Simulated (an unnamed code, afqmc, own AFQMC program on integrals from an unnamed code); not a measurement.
# What PBE and CCSD(T) cost for CH3B

CH3B has 5 atoms, and is taken here as neutral and with spin multiplicity 1. A run at the CCSD(T)/def2-QZVPP level (204 basis functions) needed 2.4 s in the unnamed code, on one NVIDIA H100 GPU and 1 thread of an AMD EPYC 7R13 (Zen 3).

Neighbour distances: B–C 1.54 Å, C–H 1.11 Å. Single points, run with the unnamed code.

| Method | Basis | Energy (hartree) | Correlation energy (hartree) | Wall time | Hardware | Notes |
| --- | --- | --- | --- | --- | --- | --- |
| PBE | def2-TZVP (80 functions) | −64.55101 | – | 2.0 s | 1 thread, AMD EPYC 7R13 (Zen 3) | unrestricted |
| r²SCAN | def2-TZVP (80 functions) | −64.60703 | – | 19 s | 1 thread, AMD EPYC 7R13 (Zen 3) | unrestricted |
| HF | def2-TZVP (80 functions) | −64.21384 | – | 4.1 s | 1 × NVIDIA H100 + 1 thread, AMD EPYC 7R13 (Zen 3) | unrestricted |
| B3LYP | def2-TZVP (80 functions) | −64.66746 | – | 2.2 s | 1 thread, AMD EPYC 7R13 (Zen 3) | unrestricted |
| PBE0 | def2-TZVP (80 functions) | −64.56555 | – | 2.2 s | 1 thread, AMD EPYC 7R13 (Zen 3) | unrestricted |
| ωB97M-V | def2-TZVP (80 functions) | −64.62156 | – | 3.0 s | 1 thread, AMD EPYC 7R13 (Zen 3) | unrestricted |
| B2PLYP | def2-TZVP (80 functions) | −64.58916 | – | 3.7 s | 1 thread, AMD EPYC 7R13 (Zen 3) | 2 frozen orbitals; unrestricted |
| CCSD(T) | def2-TZVPP (104 functions) | −64.50349 | −0.29128 | 2.0 s | 1 × NVIDIA H100 + 1 thread, AMD EPYC 7R13 (Zen 3) | 2 frozen orbitals |
| CCSD(T) | def2-QZVPP (204 functions) | −64.51956 | −0.30455 | 2.4 s | 1 × NVIDIA H100 + 1 thread, AMD EPYC 7R13 (Zen 3) | 2 frozen orbitals |
| CCSDT(Q) | def2-TZVP (80 functions) | −64.49674 | −0.28290 | 20 s | 1 × NVIDIA H100 + 1 thread, AMD EPYC 7R13 (Zen 3) | 2 frozen orbitals; unrestricted |

No ratio to PBE/def2-TZVP is drawn for the higher levels, because of different hardware or settings or searches for a lower state. ⟨S²⟩ of the unrestricted determinant reaches 0.32, against 0.00 for a pure spin state. The T1 diagnostic reaches 0.083, so coupled cluster is less dependable here than usual.

The geometry is the same as above. Single point, run with afqmc (an in-house AFQMC program). Settings: def2-TZVP (80 functions); unrestricted; 10 correlated electrons; integrals made beforehand. AFQMC/CISD (phaseless, with the CISD trial state; statistical error 0.18 millihartree) result: energy −64.49654 hartree.

Neighbour distances at the start: B–C 1.53 Å, C–H 1.10 to 1.13 Å. Geometry optimisation, computed with the unnamed code. Settings: def2-SVP (43 functions). PBE0 took 5.5 s on one NVIDIA H100 GPU and 1 thread of an AMD EPYC 7R13 (Zen 3). Result: energy −64.49412 hartree, dipole 2.99 D.

The CCSD(T)/def2-QZVPP run was launched with `dft run in.yaml --threads 1 --pin off --events-out ev --progress --plain --max-ram 16896MiB --backend cuda --devices 0, --max-vram 18GiB`.

Times are wall-clock times, each measured once on a host shared with other jobs, which makes it rough. Other jobs may have used the GPU too. The times of the unnamed code are those of a development build of December 2026. Unless noted, its times include a search for a lower state from other starts. Results belong to these settings; their convergence is not shown here.
